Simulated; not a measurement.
What PBEsol and r²SCAN cost for TaNO

The system is a crystal of composition TaNO. A relaxation of cell and atoms at the r²SCAN+rVV10 level (6 atoms, 8×6×4 k mesh) needed 10 min, on 2 threads of an Intel Xeon at 2.5 GHz (Skylake/Cascade Lake).

Starting cell: 6 atoms, space group Pmmn, edges of 3.168, 3.759 and 6.210 Å, angles of 90°, 12.32 Å³ per atom. Relaxation of cell and atoms, run with an electronic-structure code. Settings: plane waves to 500 eV with PAW; an 8×6×4 k mesh; no spin polarisation. r²SCAN+rVV10 took 10 min on 2 threads of an Intel Xeon at 2.5 GHz (Skylake/Cascade Lake). Result: relaxed volume 11.96 Å³/atom, gap 2.05 eV.

Starting cell: 6 atoms, edges of 3.163, 3.721 and 6.175 Å, angles of 89°, 90.1° and 89.9°, 12.11 Å³ per atom. Relaxation of cell and atoms, computed with an electronic-structure code. Settings: plane waves to 420 eV with PAW; a 6×6×4 k mesh; no spin polarisation. PBEsol took 2.1 min on 2 threads of an Intel Xeon at 2.5 GHz (Skylake/Cascade Lake). Result: relaxed volume 12.22 Å³/atom, gap 2.14 eV.

The r²SCAN+rVV10 run was launched with:
    dft run input.yaml --threads 2 --pin off --max-ram 2211MiB --backend cpu --events-out ev --progress --plain --runs-dir out

Times are wall-clock times, each measured once on a host shared with other jobs, which makes it rough. The program was a development build of December 2026, and later builds may differ in speed. Gaps are read on the k mesh, which can miss the band edges. The results hold for the settings shown, and need not be converged.
